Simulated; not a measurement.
# The cost of calculations on C4H6F2OS

C4H6F2OS (SMILES O=S1C(F)CCC1F) has 14 atoms, and is taken here as neutral and with spin multiplicity 1. A run at the r²SCAN-D4/def2-SVP level (146 basis functions) finished in 2.1 s, on 4 threads of an Arm Neoverse V2. Every run below took under ten seconds.

Neighbour distances include: S–O 1.45 Å, C–S 1.88 to 1.89 Å, C–F 1.36 to 1.37 Å, C–C 1.51 to 1.53 Å. Single points, computed with an electronic-structure code. Each one ran with 4 threads of an Arm Neoverse V2.

| Method | Basis | Energy (hartree) | Wall time | Notes |
| --- | --- | --- | --- | --- |
| r²SCAN-D4 | def2-SVP (146 functions) | −828.37754 | 2.1 s | no search from other starts |
| HF | STO-3G (50 functions) | −816.04919 | 0.20 s |  |

No cost ratio is given, since the runs differ in settings.

The r²SCAN-D4/def2-SVP run was launched with `dft run input.yaml --threads 4 --pin off --max-ram 7830MiB --events-out events.jsonl --progress --plain --runs-dir runs`.

Each time is the wall time of a single run on a host shared with other jobs, which makes it rough. The program was a development build of December 2026, and later builds may differ in speed. Unless noted, its times include a search for a lower state from other starts. The results hold for the settings shown, and need not be converged.
